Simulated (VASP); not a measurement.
# How long does r²SCAN take for LaSi23O48?

The system is a supercell of composition LaSi23O48 with a charge of +1 per cell. A run at the r²SCAN level (72 atoms, 1×1×1 k mesh) finished in 27 min in VASP, on one NVIDIA H100 GPU and 4 MPI ranks on an AMD EPYC 7R13 (Zen 3).

Cell: 72 atoms, edges of 10.042, 10.042 and 11.019 Å, angles of 90°, 90° and 120°, 13.36 Å³ per atom. Single points with forces, stress, populations and fields on a grid, run with VASP 6.6.1. Settings: a 1×1×1 k mesh; spin-polarised; total moment held.

| Method | Basis | Largest force (eV/Å) | Net moment (μB) | Wall time | Hardware |
| --- | --- | --- | --- | --- | --- |
| PBE | PAW (La, O, Si), 520 eV | 0.084 | 2.00 | 3.0 min | 1 × NVIDIA H100 + 1 MPI rank, AMD EPYC 7R13 (Zen 3) |
| r²SCAN | PAW (La, O, Si), 580 eV | 0.382 | 2.00 | 27 min | 1 × NVIDIA H100 + 4 MPI ranks, AMD EPYC 7R13 (Zen 3) |

No cost ratio is given, since the runs differ in hardware and settings. The time of r²SCAN includes a first step with PBE, which took 13 min. A busy host probably lengthened the runs of PBE and r²SCAN.

Each step of the r²SCAN run was launched with `mpirun -np 4 vasp_gam > vasp.out`.

Each time is the wall time of a single run on a host shared with other jobs, which makes it rough. Other jobs may have used the GPU too. The 1×1×1 mesh is coarse, and a denser one would cost more. Results belong to these settings; their convergence is not shown here.
